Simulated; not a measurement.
# How long does r²SCAN take for LuPd5Al2?

The system is a crystal of composition LuPd5Al2. A relaxation of cell and atoms at the r²SCAN level (8 atoms, 10×10×10 k mesh) needed 2.9 min, on 8 threads of an Arm Neoverse V1. Every run below took under five minutes.

Starting cell: 8 atoms, space group I4/mmm, edges of 8.043 Å, angles of 150.3°, 150.3° and 42.6°, 15.96 Å³ per atom. Relaxations of cell and atoms, run with an electronic-structure code. Settings: a 10×10×10 k mesh; no spin polarisation.
- PBE (plane waves to 420 eV with PAW): 51 s on 8 threads of an Arm Neoverse V2; relaxed volume 15.81 Å³/atom, no gap
- PBEsol (plane waves to 420 eV with PAW): 76 s on 8 threads of an Arm Neoverse V2; relaxed volume 15.14 Å³/atom, no gap
- r²SCAN (plane waves to 500 eV with PAW): 2.9 min on 8 threads of an Arm Neoverse V1; relaxed volume 15.39 Å³/atom, no gap

No ratio to PBE is drawn for r²SCAN, since the runs differ in hardware and settings.

The r²SCAN run was launched with `dft run input.yaml --threads 8 --pin off --max-ram 14336MiB --backend cpu --events-out ev --progress --plain --runs-dir out`.

Times are wall-clock times, each measured once on a host shared with other jobs, which makes it rough. The program was a development build of December 2026, and later builds may differ in speed. Results belong to these settings; their convergence is not shown here.
